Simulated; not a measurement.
C4H7Br at 2 levels of theory: results, times and hardware

C4H7Br (SMILES CC=C(C)Br) has 12 atoms, and is taken here as neutral and with spin multiplicity 3, which need not be its ground state. A run at the PBE0/def2-SVPD level (177 basis functions) needed 22 s, on 2 threads of an Intel Xeon at 2.5 GHz (Skylake/Cascade Lake). Every run below took under a minute.

Neighbour distances: C–Br 1.95 Å, C–C 1.35 to 1.50 Å, C–H 1.11 Å. Single point, computed with an electronic-structure code. Settings: def2-SVPD (177 functions); unrestricted. PBE0 took 22 s on 2 threads of an Intel Xeon at 2.5 GHz (Skylake/Cascade Lake). Result: energy −2729.72905 hartree.

Another geometry was used too. Neighbour distances: C–Br 1.92 Å, C–C 1.32 to 1.49 Å, C–H 1.08 to 1.09 Å. Single point, run with an electronic-structure code. Settings: def2-SVP (123 functions); unrestricted; no search from other starts. r²SCAN-D4 took 6.9 s on 2 threads of an Intel Xeon at 2.5 GHz (Skylake/Cascade Lake). Result: energy −2730.09675 hartree.

The PBE0/def2-SVPD run was launched with:
    dft run input.yaml --threads 2 --pin off --max-ram 4350MiB --events-out events.jsonl --progress --plain --runs-dir runs

Each time is the wall time of a single run on a host shared with other jobs, which makes it rough. The times of the program are those of a development build of December 2026. Unless noted, its times include a search for a lower state from other starts. Results belong to these settings; their convergence is not shown here.
